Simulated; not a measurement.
# Timings for NaZnH: r²SCAN, CCSD(T) and more

NaZnH (SMILES [Na][ZnH]) has 3 atoms, and is taken here as neutral and with spin multiplicity 1. A run at the CCSD(T)/def2-TZVPP level (110 basis functions) finished in 7.2 s, on 1 thread of an Intel Xeon 6975P-C (Granite Rapids). Every run below took under ten seconds.

Neighbour distances: Na–Zn 2.65 Å, Zn–H 1.62 Å. Single points, run with an electronic-structure code. Each one ran with 1 thread of an Intel Xeon 6975P-C (Granite Rapids).
- PBE0 (def2-TZVPD, 95 functions; also forces): 2.3 s; energy −1941.90837 hartree, HOMO–LUMO gap 3.31 eV, dipole 6.00 D
- CCSD(T) (def2-TZVPP, 110 functions; 6 frozen orbitals): 7.2 s; energy −1941.17673 hartree, correlation energy −0.96986 hartree

No ratio is drawn from the two times, since the runs differ in settings.

Another geometry was used too. Neighbour distances: Na–Zn 2.58 Å, Zn–H 1.74 Å. Single point, computed with an electronic-structure code. Settings: def2-SVP (51 functions); no search from other starts. r²SCAN-D4 took 0.89 s on 1 thread of an Intel Xeon 6975P-C (Granite Rapids). Result: energy −1941.88490 hartree.

The CCSD(T)/def2-TZVPP run was launched with `dft run input.yaml --threads 1 --pin off --max-ram 2610MiB --events-out events.jsonl --progress --plain --runs-dir runs`.

Each time is the wall time of a single run on a shared host, where other jobs can slow it. The times of the program are those of a development build of December 2026. Unless noted, its times include a search for a lower state from other starts. Results belong to these settings; their convergence is not shown here.
